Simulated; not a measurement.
# Timings for Ga13N13H30: PBE, PBE0 and more

Ga13N13H30 has 56 atoms, and is taken here with a charge of −1 and with spin multiplicity 2. A run at the PBE0-D4/def2-TZVP level (1207 basis functions) took 22 s, on one NVIDIA H100 GPU and 11 threads of an AMD EPYC 7R13 (Zen 3). Every run below took under a minute.

Neighbour distances: Ga–N 1.90 to 2.02 Å, Ga–H 1.56 to 1.58 Å, N–H 1.02 to 1.03 Å. Single points, run with an electronic-structure code. Settings: def2-TZVP (1207 functions); unrestricted; no search from other starts; density fitting. Each one ran with one NVIDIA H100 GPU and 11 threads of an AMD EPYC 7R13 (Zen 3).
- PBE-D4 (started from an earlier run): 12 s; energy −25749.59188 hartree
- PBE0-D4: 22 s; energy −25750.16163 hartree
- r²SCAN0-D4 (started from an earlier run): 25 s; energy −25753.29496 hartree

No ratio to PBE-D4 is drawn for PBE0-D4 or r²SCAN0-D4, because of different settings or a start from an earlier run. The highest filled level lies above zero in at least one run, where the extra charge is then held only by the finite basis.

The PBE0-D4 run was launched with `dft run in.yaml --threads 11 --pin off --events-out ev --progress --plain --max-ram 110592MiB --backend cuda --devices 0, --max-vram 75GiB`.

Times are wall-clock times, each measured once on a shared host, where other jobs can slow it. The times of the program are those of a development build of December 2026. The results hold for the settings shown, and need not be converged.
